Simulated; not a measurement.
# The cost of calculations on C5H7NO

C5H7NO (SMILES Cc1c[nH]cc1O) has 14 atoms, and is taken here as neutral and with spin multiplicity 1. A run at the CCSD(T)/def2-SVP level (133 basis functions) needed 60 s, on 2 threads of an Intel Xeon at 2.5 GHz (Skylake/Cascade Lake). Every run below took under five minutes.

Neighbour distances include: C–O 1.36 Å, C–N 1.37 to 1.38 Å, C–C 1.39 to 1.49 Å, O–H 0.97 Å. Single points, run with an electronic-structure code. Each run used 2 threads of an Intel Xeon at 2.5 GHz (Skylake/Cascade Lake).
- MP2 (def2-TZVPP, 315 functions; 7 frozen orbitals): 32 s; energy −324.08116 hartree, correlation energy −1.25577 hartree
- CCSD(T) (def2-SVP, 133 functions; 7 frozen orbitals): 60 s; energy −323.56337 hartree, correlation energy −1.10201 hartree

No ratio is drawn from the two times, since the runs differ in settings.

Another geometry was used too. Neighbour distances include: C–O 1.37 Å, C–N 1.36 to 1.37 Å, C–C 1.37 to 1.49 Å, O–H 0.96 Å. Single point, run with an electronic-structure code. Settings: def2-SVP (133 functions); no search from other starts. r²SCAN-D4 took 5.1 s on 2 threads of an Intel Xeon at 2.5 GHz (Skylake/Cascade Lake). Result: energy −324.28387 hartree, HOMO–LUMO gap 5.34 eV.

The CCSD(T)/def2-SVP run was launched with `dft run input.yaml --threads 2 --pin off --max-ram 5220MiB --events-out events.jsonl --progress --plain --runs-dir runs`.

Each time is the wall time of a single run on a host shared with other jobs, which makes it rough. The program was a development build of December 2026, and later builds may differ in speed. Unless noted, its times include a search for a lower state from other starts. The results hold for the settings shown, and need not be converged.
